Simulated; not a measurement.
# C2H2BFZn: results and run times by method

C2H2BFZn (SMILES C#C[BH][Zn][F]) has 7 atoms, and is taken here as neutral and with spin multiplicity 1. A run at the CCSD(T)/def2-TZVPP level (216 basis functions) finished in 92 s, on 4 threads of an Arm Neoverse V2. Every run below took under five minutes.

Neighbour distances include: Zn–F 1.76 Å, Zn–B 2.04 Å, C–C 1.21 Å, B–C 1.49 Å. Single points, computed with an electronic-structure code. Each run used 4 threads of an Arm Neoverse V2.

| Method | Basis | Energy (hartree) | Correlation energy (hartree) | HOMO–LUMO gap (eV) | Dipole (D) | Wall time | Notes |
| --- | --- | --- | --- | --- | --- | --- | --- |
| LDA | def2-TZVPP (216 functions) | −1977.00615 | – | 2.51 | – | 1.1 s |  |
| BLYP-D4 | def2-TZVPP (216 functions) | −1981.59630 | – | 2.66 | – | 1.8 s |  |
| B97M-V | def2-TZVPP (216 functions) | −1981.15904 | – | 3.07 | – | 8.0 s |  |
| r²SCAN-D4 | def2-TZVPP (216 functions) | −1981.41760 | – | 3.03 | 3.47 | 4.0 s | also forces |
| HSE06-D4 | def2-TZVPP (216 functions) | −1981.04663 | – | 3.78 | – | 2.6 s |  |
| PBE0-D4 | def2-TZVPP (216 functions) | −1981.05861 | – | 4.56 | – | 2.4 s |  |
| r²SCAN0-D4 | def2-TZVPP (216 functions) | −1981.34980 | – | 4.82 | – | 4.1 s |  |
| PBE-QIDH | def2-TZVPP (216 functions) | −1980.77574 | – | – | – | 4.4 s | 13 frozen orbitals |
| MP2 | def2-QZVPP (388 functions) | −1980.14629 | −1.23398 | – | – | 14 s | 13 frozen orbitals |
| RPA@PBE | def2-TZVPP (216 functions) | −1980.42793 | −1.65036 | – | – | 4.0 s | 13 frozen orbitals |
| CCSD(T) | def2-TZVPP (216 functions) | −1980.02032 | −1.15955 | – | – | 92 s | 13 frozen orbitals |

With matching settings and hardware, PBE-QIDH/def2-TZVPP took about 4.2 times as long as LDA/def2-TZVPP, RPA@PBE/def2-TZVPP about 3.8 times and CCSD(T)/def2-TZVPP about 87 times. No ratio to LDA/def2-TZVPP is drawn for r²SCAN-D4/def2-TZVPP or MP2/def2-QZVPP, since the runs differ in settings.

The CCSD(T)/def2-TZVPP run was launched with `dft run in.yaml --threads 4 --pin off --events-out ev --progress --plain --max-ram 10444MiB`.

Each time is the wall time of a single run on a shared host, where other jobs can slow it. The times of the program are those of a development build of December 2026. Unless noted, its times include a search for a lower state from other starts. Results belong to these settings; their convergence is not shown here.
